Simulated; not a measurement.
# How long does HSE06 take for CaIn15O23?

The system is a supercell of composition CaIn15O23 with a charge of −1 per cell. A run at the HSE06 level (39 atoms, 1×1×1 shifted k mesh) took 51 s, on 8 threads of an Arm Neoverse V2, building on an earlier run. Every run below took under a minute.

Cell: 39 atoms, edges of 8.910 Å, angles of 109.5°, 13.96 Å³ per atom. Single points with forces, run with an electronic-structure code. Settings: a 1×1×1 shifted k mesh; no spin polarisation. Each one ran with 8 threads of an Arm Neoverse V2.

| Method | Basis | Gap (eV) | Largest force (eV/Å) | Wall time | Notes |
| --- | --- | --- | --- | --- | --- |
| LDA | PAW (an earlier set), 420 eV | 1.58 | 0.339 | 4.4 s |  |
| PBE | PAW (an earlier set), 550 eV | 1.69 | 0.009 | 7.0 s |  |
| r²SCAN | PAW (an earlier set), 500 eV | 2.01 | 0.185 | 10 s |  |
| HSE06 | PAW (an earlier set), 420 eV | 2.58 | 0.273 | 51 s | started from an earlier run; also populations and analysis of states |

No ratio to PBE is drawn for r²SCAN or HSE06, since the runs differ in settings. From LDA to HSE06 the gap goes from 1.58 to 2.58 eV.

The HSE06 run was launched with `dft run input.yaml --threads 8 --pin off --max-ram 18841MiB --backend cpu --events-out ev --progress --plain --runs-dir out`.

Times are wall-clock times, each measured once on a shared host, where other jobs can slow it. The times of the program are those of a development build of December 2026. Gaps lie between the cell's highest filled and lowest empty level on the k mesh. The 1×1×1 mesh is coarse, and a denser one would cost more. The results hold for the settings shown, and need not be converged.
